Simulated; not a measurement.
# Timings for Be6O5: PBE, CCSD(T) and more

Be6O5 has 11 atoms, and is taken here with a charge of +1 and with spin multiplicity 2. A run at the CCSD(T)/def2-SVP level (124 basis functions) finished in 1.9 min, on 4 threads of an Arm Neoverse V2, building on an earlier run. Every run below took under five minutes.

Neighbour distances: Be–O 1.39 to 1.47 Å, Be–Be 2.36 Å. Single points, run with an electronic-structure code. Settings: unrestricted; no search from other starts; started from an earlier run. Hardware for each run: 4 threads of an Arm Neoverse V2.

| Method | Basis | Energy (hartree) | Correlation energy (hartree) | Wall time | Notes |
| --- | --- | --- | --- | --- | --- |
| PBE-D4 | def2-TZVP (269 functions) | −464.50073 | – | 19 s | also forces |
| revPBE-D4 | def2-TZVP (269 functions) | −464.93927 | – | 12 s |  |
| B97M-V | def2-TZVP (269 functions) | −465.09352 | – | 77 s |  |
| r²SCAN-D4 | def2-TZVP (269 functions) | −464.84725 | – | 10 s |  |
| HF | def2-TZVP (269 functions) | −462.67665 | – | 5.5 s |  |
| PBE0-D4 | def2-TZVP (269 functions) | −464.51726 | – | 8.0 s |  |
| MP2 | def2-TZVP (269 functions) | −464.20600 | −1.52935 | 7.5 s | 5 frozen orbitals |
| CCSD(T) | def2-SVP (124 functions) | −463.16391 | −1.08822 | 1.9 min | 5 frozen orbitals |

No ratio to PBE-D4/def2-TZVP is drawn for the higher levels, since the runs differ in settings.

The CCSD(T)/def2-SVP run was launched with `dft run in.yaml --threads 4 --pin off --events-out ev --progress --plain --max-ram 4787MiB`.

Each time is the wall time of a single run on a shared host, where other jobs can slow it. The program was a development build of December 2026, and later builds may differ in speed. Results belong to these settings; their convergence is not shown here.
